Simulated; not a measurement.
# Timings for C20Cl4: PBE, HSE06 and more

The system is a slab of composition C20Cl4. A run at the HSE06 level (24 atoms, 4×8×1 k mesh) took 3.0 min, on 4 threads of an Intel Xeon 6975P-C (Granite Rapids). Every run below took under five minutes.

Cell: 24 atoms, edges of 5.051, 2.526 and 25.254 Å, angles of 90°. Single points, computed with an electronic-structure code. Settings: plane waves to 420 eV with PAW (an earlier set); no spin polarisation. Each one ran with 4 threads of an Intel Xeon 6975P-C (Granite Rapids).

| Method | k mesh | Gap (eV) | Wall time | Notes |
| --- | --- | --- | --- | --- |
| PBE | 8×16×1 | 0.50 | 61 s | also forces |
| HSE06 | 4×8×1 | 1.62 | 3.0 min | also fields on a grid |

No cost ratio is given, since the runs differ in settings.

Another structure of this composition, at the start: 24 atoms, edges of 5.032, 2.516 and 25.223 Å, angles of 90°. Relaxation of the atoms, run with an electronic-structure code. Further output: fields on a grid. Settings: plane waves to 500 eV with PAW (an earlier set); an 8×14×1 k mesh; no spin polarisation. r²SCAN+rVV10 took 2.0 min on 4 threads of an Intel Xeon 6975P-C (Granite Rapids). Result: gap 0.80 eV.

The HSE06 run was launched with `dft run input.yaml --threads 4 --pin off --max-ram 10240MiB --backend cpu --events-out ev --progress --plain --runs-dir out`.

Times are wall-clock times, each measured once on a shared host, where other jobs can slow it. The times of the program are those of a development build of December 2026. Gaps lie between the cell's highest filled and lowest empty level on the k mesh. The results hold for the settings shown, and need not be converged.
